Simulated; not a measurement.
# C3Cl at 6 levels of theory: results, times and hardware

C3Cl has 4 atoms, and is taken here as neutral and with spin multiplicity 2. A run at the CCSD(T)/def2-TZVPP level (135 basis functions) needed 72 s, on 2 threads of an Intel Xeon Platinum 8175M (Skylake).

Neighbour distances: C–Cl 1.62 Å, C–C 1.28 to 1.30 Å. Single points, run with an electronic-structure code. Settings: def2-TZVPP (135 functions); unrestricted. Hardware for each run: 2 threads of an Intel Xeon Platinum 8175M (Skylake).
- PBE-D4: 7.0 s; energy −574.01243 hartree
- r²SCAN-D4: 18 s; energy −574.24026 hartree
- B3LYP-D4: 8.5 s; energy −574.35847 hartree
- PBE0-D4: 10 s; energy −574.04183 hartree
- ωB97M-V: 27 s; energy −574.27316 hartree
- CCSD(T) (8 frozen orbitals): 72 s; energy −573.58577 hartree, correlation energy −0.64218 hartree

No ratio to PBE-D4 is drawn for the higher levels, because of different settings or searches for a lower state. ⟨S²⟩ of the unrestricted determinant reaches 1.16, against 0.75 for a pure spin state. The T1 diagnostic reaches 0.052, so coupled cluster is less dependable here than usual.

The CCSD(T) run was launched with `dft run in.yaml --threads 2 --pin off --events-out ev --progress --plain --max-ram 4352MiB`.

Each time is the wall time of a single run on a host shared with other jobs, which makes it rough. The program was a development build of December 2026, and later builds may differ in speed. Unless noted, its times include a search for a lower state from other starts. Results belong to these settings; their convergence is not shown here.
